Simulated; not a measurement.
# SiNHTe at 6 levels of theory: results, times and hardware

SiNHTe has 4 atoms, and is taken here as neutral and with spin multiplicity 1. A run at the CCSD(T)/def2-TZVPP level (137 basis functions) took 24 s, on 2 threads of an Arm Neoverse V2.

Neighbour distances: Si–Te 2.63 Å, N–Te 2.07 Å, Si–N 1.64 Å, Te–H 1.67 Å. Single points, run with an electronic-structure code. Settings: def2-TZVPP (137 functions); core potential. Each run used 2 threads of an Arm Neoverse V2.
- PBE-D4: 1.4 s; energy −612.64663 hartree
- r²SCAN-D4: 3.4 s; energy −612.89932 hartree
- B3LYP-D4: 2.0 s; energy −612.96629 hartree
- PBE0-D4: 2.2 s; energy −612.67853 hartree, HOMO–LUMO gap 4.93 eV
- ωB97M-V: 6.5 s; energy −612.79115 hartree
- CCSD(T) (10 frozen orbitals): 24 s; energy −611.72065 hartree, correlation energy −0.78931 hartree

With matching settings and hardware, r²SCAN-D4 took about 2.4 times as long as PBE-D4, ωB97M-V about 4.5 times and CCSD(T) about 16 times.

The CCSD(T) run was launched with `dft run in.yaml --threads 2 --pin off --events-out ev --progress --plain --max-ram 4352MiB`.

Each time is the wall time of a single run on a shared host, where other jobs can slow it. The program was a development build of December 2026, and later builds may differ in speed. Unless noted, its times include a search for a lower state from other starts. The results hold for the settings shown, and need not be converged.
